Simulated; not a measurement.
The cost of calculations on BiSbS3

The system is a crystal of composition BiSbS3. A run at the r²SCAN level (10 atoms, 12×12×2 k mesh) took 85 s, on 1 thread of an AMD EPYC 7R43 (Zen 3). Every run below took under five minutes.

Cell: 10 atoms, space group P-3m1, edges of 3.993, 3.993 and 20.720 Å, angles of 90°, 90° and 120°, 28.61 Å³ per atom. Single points with forces and stress, run with an electronic-structure code. Settings: no spin polarisation. Hardware for each run: 1 thread of an AMD EPYC 7R43 (Zen 3).

Method  Basis        k mesh   Gap (eV)  Pressure (GPa)  Largest force (eV/Å)  Wall time
PBE     PAW, 420 eV  6×6×1    0.67      0.0             0.045                 7.4 s
r²SCAN  PAW, 500 eV  12×12×2  0.75      −1.1            0.156                 85 s

No ratio is drawn from the two times, since the runs differ in settings.

The r²SCAN run was launched with:
    dft run input.yaml --threads 1 --pin off --max-ram 2560MiB --backend cpu --events-out ev --progress --plain --runs-dir out

Each time is the wall time of a single run on a shared host, where other jobs can slow it. The times of the program are those of a development build of December 2026. Gaps are read on the k mesh, which can miss the band edges. Results belong to these settings; their convergence is not shown here.
